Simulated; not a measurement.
# Timings for CH6FInSn: PBE0, CCSD(T) and more

CH6FInSn has 10 atoms, and is taken here as neutral and with spin multiplicity 1. A run at the CCSD(T)/def2-SVP level (110 basis functions) finished in 17 s, on 2 threads of an Intel Xeon 6975P-C (Granite Rapids). Every run below took under a minute.

Neighbour distances include: In–Sn 3.24 Å, Sn–F 2.17 Å, In–F 2.18 Å, In–C 2.16 Å. Single points, run with an electronic-structure code. Settings: core potential. Each one ran with 2 threads of an Intel Xeon 6975P-C (Granite Rapids).

| Method | Basis | Energy (hartree) | Correlation energy (hartree) | HOMO–LUMO gap (eV) | Dipole (D) | Wall time | Notes |
| --- | --- | --- | --- | --- | --- | --- | --- |
| PBE0 | def2-TZVPD (243 functions) | −545.93710 | – | 4.96 | 1.34 | 9.6 s | also forces |
| MP2 | def2-TZVPP (246 functions) | −544.50104 | −1.05880 | – | – | 6.9 s | 10 frozen orbitals |
| CCSD(T) | def2-SVP (110 functions) | −543.86039 | −0.60410 | – | – | 17 s | 10 frozen orbitals |

No ratio to PBE0/def2-TZVPD is drawn for MP2/def2-TZVPP or CCSD(T)/def2-SVP, since the runs differ in settings.

The CCSD(T)/def2-SVP run was launched with `dft run input.yaml --threads 2 --pin off --max-ram 4350MiB --events-out events.jsonl --progress --plain --runs-dir runs`.

Times are wall-clock times, each measured once on a shared host, where other jobs can slow it. The times of the program are those of a development build of December 2026. Unless noted, its times include a search for a lower state from other starts. Results belong to these settings; their convergence is not shown here.
